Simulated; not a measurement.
The cost of calculations on SiH4Se3

SiH4Se3 (SMILES [SiH3][Se][Se][SeH]) has 8 atoms, and is taken here as neutral and with spin multiplicity 1. A run at the r²SCAN-D4/def2-SVP level (134 basis functions) needed 3.6 s, on 2 threads of an Arm Neoverse V2. Every run below took under ten seconds.

Neighbour distances: Se–Se 2.30 to 2.34 Å, Si–Se 2.31 Å, Se–H 1.46 Å, Si–H 1.45 to 1.46 Å. Single points, computed with an electronic-structure code. Hardware for each run: 2 threads of an Arm Neoverse V2.

Method     Basis                     Energy (hartree)  HOMO–LUMO gap (eV)  Wall time  Notes
r²SCAN-D4  def2-SVP (134 functions)  −7495.59157       3.42                3.6 s      no search from other starts
HF         STO-3G (67 functions)     −7408.66707       –                   0.58 s

No cost ratio is given, since the runs differ in settings.

The r²SCAN-D4/def2-SVP run was launched with:
    dft run input.yaml --threads 2 --pin off --max-ram 6090MiB --events-out events.jsonl --progress --plain --runs-dir runs

Each time is the wall time of a single run on a host shared with other jobs, which makes it rough. The program was a development build of December 2026, and later builds may differ in speed. Unless noted, its times include a search for a lower state from other starts. The results hold for the settings shown, and need not be converged.
